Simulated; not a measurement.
# BSiH3OF: results and run times by method

BSiH3OF has 7 atoms, and is taken here with a charge of −1 and with spin multiplicity 1. A run at the CCSD(T)/def2-TZVPPD level (216 basis functions) needed 2.0 min, on 2 threads of an Arm Neoverse V2. Every run below took under five minutes.

Neighbour distances include: Si–F 1.70 Å, Si–O 1.94 Å, B–Si 2.00 Å, B–O 1.61 Å. Single points, run with an electronic-structure code. Settings: def2-TZVPPD (216 functions). Each run used 2 threads of an Arm Neoverse V2.
- PBE-D4: 3.0 s; energy −491.03564 hartree
- r²SCAN-D4: 6.5 s; energy −491.27053 hartree
- B3LYP-D4: 4.6 s; energy −491.43141 hartree
- PBE0-D4: 3.9 s; energy −491.06138 hartree, HOMO–LUMO gap 3.61 eV
- ωB97M-V: 15 s; energy −491.31441 hartree
- CCSD(T) (8 frozen orbitals): 2.0 min; energy −490.60278 hartree, correlation energy −0.79831 hartree

With matching settings and hardware, r²SCAN-D4 took about 2.2 times as long as PBE-D4, ωB97M-V about 4.8 times and CCSD(T) about 39 times. The highest filled level lies above zero in at least one run, where the extra charge is then held only by the finite basis.

The CCSD(T) run was launched with `dft run in.yaml --threads 2 --pin off --events-out ev --progress --plain --max-ram 4352MiB`.

Times are wall-clock times, each measured once on a shared host, where other jobs can slow it. The program was a development build of December 2026, and later builds may differ in speed. Unless noted, its times include a search for a lower state from other starts. Results belong to these settings; their convergence is not shown here.
